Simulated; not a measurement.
# How long does r²SCAN take for InSi2H3OF2?

InSi2H3OF2 has 9 atoms, and is taken here as neutral and with spin multiplicity 1. A run at the r²SCAN-D4/def2-SVP level (119 basis functions) took 1.9 s, on 2 threads of an Intel Xeon Platinum 8375C (Ice Lake).

Neighbour distances include: In–O 2.23 Å, Si–Si 2.53 Å, Si–F 1.65 to 1.70 Å, Si–O 1.56 Å. Single points, run with an electronic-structure code. Each run used 2 threads of an Intel Xeon Platinum 8375C (Ice Lake).

| Method | Basis | Energy (hartree) | HOMO–LUMO gap (eV) | Wall time | Notes |
| --- | --- | --- | --- | --- | --- |
| r²SCAN-D4 | def2-SVP (119 functions) | −1045.45195 | 2.67 | 1.9 s | no search from other starts; core potential |
| HF | STO-3G (63 functions) | −6525.67837 | – | 0.64 s |  |

No cost ratio is given, since the runs differ in settings.

The r²SCAN-D4/def2-SVP run was launched with `dft run input.yaml --threads 2 --pin off --max-ram 4350MiB --events-out events.jsonl --progress --plain --runs-dir runs`.

Times are wall-clock times, each measured once on a host shared with other jobs, which makes it rough. The program was a development build of December 2026, and later builds may differ in speed. Unless noted, its times include a search for a lower state from other starts. Results belong to these settings; their convergence is not shown here.
